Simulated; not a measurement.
# How long does r²SCAN take for GeSi2H2O?

GeSi2H2O has 6 atoms, and is taken here as neutral and with spin multiplicity 1. A run at the r²SCAN-D4/def2-SVP level (92 basis functions) took 1.7 s, on 2 threads of an Intel Xeon Platinum 8259CL (Cascade Lake).

Neighbour distances: Ge–Si 2.34 to 2.43 Å, Si–Si 2.74 Å, Si–O 1.66 to 1.69 Å, Si–H 1.47 to 1.48 Å. Single points, computed with an electronic-structure code. Hardware for each run: 2 threads of an Intel Xeon Platinum 8259CL (Cascade Lake).

| Method | Basis | Energy (hartree) | HOMO–LUMO gap (eV) | Wall time | Notes |
| --- | --- | --- | --- | --- | --- |
| r²SCAN-D4 | def2-SVP (92 functions) | −2731.79410 | 1.08 | 1.7 s | no search from other starts |
| HF | STO-3G (43 functions) | −2697.87741 | – | 0.42 s |  |

No ratio is drawn from the two times, since the runs differ in settings.

The r²SCAN-D4/def2-SVP run was launched with `dft run input.yaml --threads 2 --pin off --max-ram 4350MiB --events-out events.jsonl --progress --plain --runs-dir runs`.

Times are wall-clock times, each measured once on a shared host, where other jobs can slow it. The times of the program are those of a development build of December 2026. Unless noted, its times include a search for a lower state from other starts. The results hold for the settings shown, and need not be converged.
